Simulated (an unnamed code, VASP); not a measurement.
The cost of calculations on OsPSe

The system is a crystal of composition OsPSe. A relaxation of cell and atoms at the r²SCAN+rVV10 level (6 atoms, 8×6×4 k mesh) needed 3.1 min in the unnamed code, on 2 threads of an Intel Xeon at 2.7 GHz.

Starting cell: 6 atoms, space group Pmmn, edges of 2.960, 4.583 and 7.876 Å, angles of 90°, 17.81 Å³ per atom. Relaxation of cell and atoms, run with the unnamed code. Settings: plane waves to 500 eV with PAW; an 8×6×4 k mesh; no spin polarisation. r²SCAN+rVV10 took 3.1 min on 2 threads of an Intel Xeon at 2.7 GHz. Result: relaxed volume 18.15 Å³/atom, no gap.

The cell is the same as at the start above. Single point with forces and stress, run with VASP 6.6.1. Settings: plane waves to 600 eV with PAW (Os, P, Se); a 6×6×4 k mesh; no spin polarisation; PBEsol. Result: no gap, pressure 0.7 GPa, largest force 0.110 eV/Å.

The r²SCAN+rVV10 run was launched with:
    dft run input.yaml --threads 2 --pin off --max-ram 2211MiB --backend cpu --events-out ev --progress --plain --runs-dir out

Each time is the wall time of a single run on a host shared with other jobs, which makes it rough. The unnamed code was a development build of December 2026, and later builds may differ in speed. The results hold for the settings shown, and need not be converged.
